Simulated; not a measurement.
# C2H2FGaO2: results and run times by method

C2H2FGaO2 has 8 atoms, and is taken here as neutral and with spin multiplicity 3, which need not be its ground state. A run at the r²SCAN0-D4/aug-cc-pVDZ level (169 basis functions) needed 28 s, on 4 threads of an Arm Neoverse V2.

Neighbour distances include: Ga–F 1.72 Å, Ga–O 1.96 Å, Ga–C 1.86 to 2.24 Å, C–O 1.32 Å. Single point with forces, run with an electronic-structure code. Settings: aug-cc-pVDZ (169 functions); unrestricted. r²SCAN0-D4 took 28 s on 4 threads of an Arm Neoverse V2. Result: energy −2252.23957 hartree, dipole 5.78 D.

Another geometry was used too. Neighbour distances include: Ga–F 1.65 Å, Ga–O 1.88 Å, Ga–C 1.79 to 2.15 Å, C–O 1.27 Å. The geometry need not be a minimum. Single point with forces, computed with an electronic-structure code. Settings: def2-mTZVP (147 functions); unrestricted. SVWN5 took 7.5 s on 4 threads of an Arm Neoverse V2. Result: energy −2247.14359 hartree, dipole 3.74 D.

The r²SCAN0-D4/aug-cc-pVDZ run was launched with `dft run in.yaml --threads 4 --pin off --events-out ev --progress --plain --max-ram 10444MiB`.

Times are wall-clock times, each measured once on a shared host, where other jobs can slow it. The times of the program are those of a development build of December 2026. Unless noted, its times include a search for a lower state from other starts. Results belong to these settings; their convergence is not shown here.
